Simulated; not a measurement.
# Timings for In2As2H8: PBE, CCSD(T) and more

In2As2H8 has 12 atoms, and is taken here as neutral and with spin multiplicity 1. A run at the CCSD(T)/def2-SVP level (156 basis functions) needed 5.5 s, on one NVIDIA H100 GPU and 2 threads of an AMD EPYC 7R13 (Zen 3), building on an earlier run. Every run below took under a minute.

Neighbour distances: In–As 2.73 Å, In–H 1.72 Å, As–H 1.51 Å. Single points, computed with an electronic-structure code. Settings: core potential.

| Method | Basis | Energy (hartree) | Correlation energy (hartree) | HOMO–LUMO gap (eV) | Wall time | Hardware | Notes |
| --- | --- | --- | --- | --- | --- | --- | --- |
| PBE-D4 | def2-TZVP (244 functions) | −4856.15996 | – | 4.37 | 4.8 s | 2 threads, AMD EPYC 7R13 (Zen 3) | no search from other starts; started from an earlier run |
| B97M-V | def2-TZVP (244 functions) | −4856.02600 | – | 4.79 | 19 s | 2 threads, AMD EPYC 7R13 (Zen 3) | no search from other starts; started from an earlier run |
| r²SCAN-D4 | def2-TZVP (244 functions) | −4856.96340 | – | 4.91 | 9.5 s | 2 threads, AMD EPYC 7R13 (Zen 3) | no search from other starts; started from an earlier run |
| HF | def2-SVP (156 functions) | −4850.88956 | – | – | 3.6 s | 2 threads, AMD EPYC 7R13 (Zen 3) |  |
| LC-ωPBE | def2-TZVP (244 functions) | −4856.30489 | – | 10.17 | 7.0 s | 2 threads, AMD EPYC 7R13 (Zen 3) | no search from other starts; started from an earlier run |
| PBE0-D4 | def2-TZVP (244 functions) | −4856.30039 | – | 6.01 | 16 s | 2 threads, AMD EPYC 7R13 (Zen 3) | no search from other starts; started from an earlier run; also forces |
| r²SCAN0-D4 | def2-TZVP (244 functions) | −4856.87228 | – | 6.35 | 15 s | 2 threads, AMD EPYC 7R13 (Zen 3) | no search from other starts; started from an earlier run |
| MP2 | def2-TZVP (244 functions) | −4852.61516 | −1.13260 | – | 10 s | 2 threads, AMD EPYC 7R13 (Zen 3) | 26 frozen orbitals; no search from other starts; started from an earlier run |
| RPA@PBE | def2-TZVP (244 functions) | −4853.12158 | −1.73382 | – | 14 s | 2 threads, AMD EPYC 7R13 (Zen 3) | 26 frozen orbitals; no search from other starts; started from an earlier run |
| CCSD(T) | def2-SVP (156 functions) | −4851.66734 | −0.75855 | – | 5.5 s | 1 × NVIDIA H100 + 2 threads, AMD EPYC 7R13 (Zen 3) | 26 frozen orbitals; no search from other starts; started from an earlier run |

No ratio to PBE-D4/def2-TZVP is drawn for the higher levels, because of different hardware or settings or a start from an earlier run.

The CCSD(T)/def2-SVP run was launched with `dft run in.yaml --threads 2 --pin off --events-out ev --progress --plain --max-ram 22528MiB --backend cuda --devices 0, --max-vram 18GiB`.

Times are wall-clock times, each measured once on a host shared with other jobs, which makes it rough. Other jobs may have used the GPU too. The program was a development build of December 2026, and later builds may differ in speed. Unless noted, its times include a search for a lower state from other starts. The results hold for the settings shown, and need not be converged.
